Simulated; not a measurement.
# How long does RPA@PBE take for Ga6S10?

Ga6S10 has 16 atoms, and is taken here with a charge of −1 and with spin multiplicity 2. A run at the RPA@PBE/def2-SVP level (372 basis functions) finished in 11 s, on one NVIDIA H100 GPU and 2 threads of an AMD EPYC 7R13 (Zen 3), building on an earlier run. Every run below took under a minute.

Neighbour distances: Ga–Ga 3.03 to 3.05 Å, Ga–S 2.12 to 2.59 Å, S–S 2.14 Å. Single points, computed with an electronic-structure code. Settings: unrestricted; no search from other starts; started from an earlier run. Each run used one NVIDIA H100 GPU and 2 threads of an AMD EPYC 7R13 (Zen 3).
- PBE-D4 (def2-SVP, 372 functions): 8.6 s; energy −15525.76493 hartree
- r²SCAN-D4 (def2-TZVP, 658 functions; density fitting): 9.5 s; energy −15531.69000 hartree
- PBE0-D4 (def2-SVP, 372 functions): 10 s; energy −15526.31105 hartree
- MP2 (def2-SVP, 372 functions; 104 frozen orbitals): 8.0 s; energy −15515.31938 hartree, correlation energy −2.52257 hartree
- RPA@PBE (def2-SVP, 372 functions; 104 frozen orbitals): 11 s; energy −15516.31721 hartree, correlation energy −3.80850 hartree

No ratio to PBE-D4/def2-SVP is drawn for the higher levels, because of different settings or a start from an earlier run.

The RPA@PBE/def2-SVP run was launched with `dft run in.yaml --threads 2 --pin off --events-out ev --progress --plain --max-ram 20480MiB --backend cuda --devices 0, --max-vram 18GiB`.

Each time is the wall time of a single run on a host shared with other jobs, which makes it rough. Other jobs may have used the GPU too. The times of the program are those of a development build of December 2026. The results hold for the settings shown, and need not be converged.
